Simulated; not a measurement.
# The cost of calculations on C2H7GeNa

C2H7GeNa has 11 atoms, and is taken here as neutral and with spin multiplicity 1. A run at the r²SCAN-D4/def2-SVP level (110 basis functions) finished in 4.2 s, on 2 threads of an Arm Neoverse V1. Every run below took under ten seconds.

Neighbour distances include: Na–Ge 3.28 Å, Ge–C 2.03 Å, Na–C 2.74 to 2.91 Å, C–C 1.53 Å. Single points, run with an electronic-structure code. Each run used 2 threads of an Arm Neoverse V1.
- r²SCAN-D4 (def2-SVP, 110 functions; no search from other starts): 4.2 s; energy −2319.13916 hartree
- HF (STO-3G, 44 functions): 0.24 s; energy −2290.30470 hartree

No ratio is drawn from the two times, since the runs differ in settings.

The r²SCAN-D4/def2-SVP run was launched with `dft run input.yaml --threads 2 --pin off --max-ram 4350MiB --events-out events.jsonl --progress --plain --runs-dir runs`.

Each time is the wall time of a single run on a shared host, where other jobs can slow it. The program was a development build of December 2026, and later builds may differ in speed. Unless noted, its times include a search for a lower state from other starts. The results hold for the settings shown, and need not be converged.
